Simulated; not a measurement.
# What r²SCAN and PBE0 cost for Si2NH5ClF

Si2NH5ClF (SMILES F[SiH](Cl)N[SiH3]) has 10 atoms, and is taken here as neutral and with spin multiplicity 3, which need not be its ground state. A run at the PBE0/def2-TZVPD level (254 basis functions) needed 35 s, on 2 threads of an Arm Neoverse V2. Every run below took under a minute.

Neighbour distances include: Si–Cl 2.05 Å, Si–F 1.62 Å, Si–N 1.71 to 1.75 Å, Si–H 1.48 to 1.49 Å. Single point, computed with an electronic-structure code. Settings: def2-TZVPD (254 functions); unrestricted. PBE0 took 35 s on 2 threads of an Arm Neoverse V2. Result: energy −1196.28076 hartree.

Another geometry was used too. Neighbour distances include: Si–Cl 2.00 Å, Si–F 1.61 Å, Si–N 1.71 to 1.75 Å, Si–H 1.45 to 1.46 Å. Single point, computed with an electronic-structure code. Settings: def2-SVP (107 functions); unrestricted; no search from other starts. r²SCAN-D4 took 5.7 s on 2 threads of an Arm Neoverse V2. Result: energy −1196.11113 hartree.

The PBE0/def2-TZVPD run was launched with `dft run input.yaml --threads 2 --pin off --max-ram 4350MiB --events-out events.jsonl --progress --plain --runs-dir runs`.

Times are wall-clock times, each measured once on a host shared with other jobs, which makes it rough. The program was a development build of December 2026, and later builds may differ in speed. Unless noted, its times include a search for a lower state from other starts. Results belong to these settings; their convergence is not shown here.
